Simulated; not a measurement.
# What HF and r²SCAN cost for GaGeO2F

GaGeO2F (SMILES [O+]#[Ge][O+]=[Ga-2][F]) has 5 atoms, and is taken here as neutral and with spin multiplicity 1. A run at the r²SCAN-D4/def2-SVP level (106 basis functions) took 7.2 s, on 1 thread of an AMD EPYC (Zen 3).

Neighbour distances: Ga–F 1.81 Å, Ge–O 1.60 to 1.71 Å, Ga–O 1.99 Å. Single points, run with an electronic-structure code. Hardware for each run: 1 thread of an AMD EPYC (Zen 3).
- r²SCAN-D4 (def2-SVP, 106 functions; no search from other starts): 7.2 s; energy −4251.32210 hartree, HOMO–LUMO gap 1.52 eV
- HF (STO-3G, 51 functions): 5.7 s; energy −4198.15471 hartree

No ratio is drawn from the two times, since the runs differ in settings.

The r²SCAN-D4/def2-SVP run was launched with `dft run input.yaml --threads 1 --pin off --max-ram 2610MiB --events-out events.jsonl --progress --plain --runs-dir runs`.

Times are wall-clock times, each measured once on a shared host, where other jobs can slow it. The program was a development build of December 2026, and later builds may differ in speed. Unless noted, its times include a search for a lower state from other starts. The results hold for the settings shown, and need not be converged.
